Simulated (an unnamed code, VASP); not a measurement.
# How long does r²SCAN take for Sc2MnS4?

The system is a crystal of composition Sc2MnS4. A relaxation of cell and atoms at the r²SCAN level (14 atoms, 4×4×4 k mesh) finished in 4.4 min in the unnamed code, on 1 thread of an Intel Xeon Platinum 8488C (Sapphire Rapids).

Starting cell: 14 atoms, space group Fd-3m, edges of 7.504 Å, angles of 60°, 21.35 Å³ per atom. Relaxation of cell and atoms, computed with the unnamed code. Further output: populations. Settings: plane waves to 500 eV with PAW; a 4×4×4 k mesh; spin-polarised. r²SCAN took 4.4 min on 1 thread of an Intel Xeon Platinum 8488C (Sapphire Rapids). Result: relaxed volume 21.30 Å³/atom, gap 1.09 eV, net moment 10.00 μB.

Another cell: 14 atoms, space group Fd-3m, edges of 7.500 Å, angles of 60°, 21.30 Å³ per atom. Single point with forces, stress and populations, computed with VASP 6.6.1. Settings: plane waves to 500 eV with PAW (Mn_pv, S, Sc_sv); a 5×5×5 k mesh; spin-polarised; PBE+U (U = 4 eV on Mn). Result: gap 0.98 eV, pressure 2.0 GPa, largest force 0.044 eV/Å, net moment 10.00 μB.

The r²SCAN run was launched with `dft run input.yaml --threads 1 --pin off --max-ram 2560MiB --backend cpu --events-out ev --progress --plain --runs-dir out`.

Each time is the wall time of a single run on a shared host, where other jobs can slow it. The unnamed code was a development build of December 2026, and later builds may differ in speed. With spin, its times can include a search for a lower state. Gaps are read on the k mesh, which can miss the band edges. Some runs may not have reached the lowest state. The results hold for the settings shown, and need not be converged.
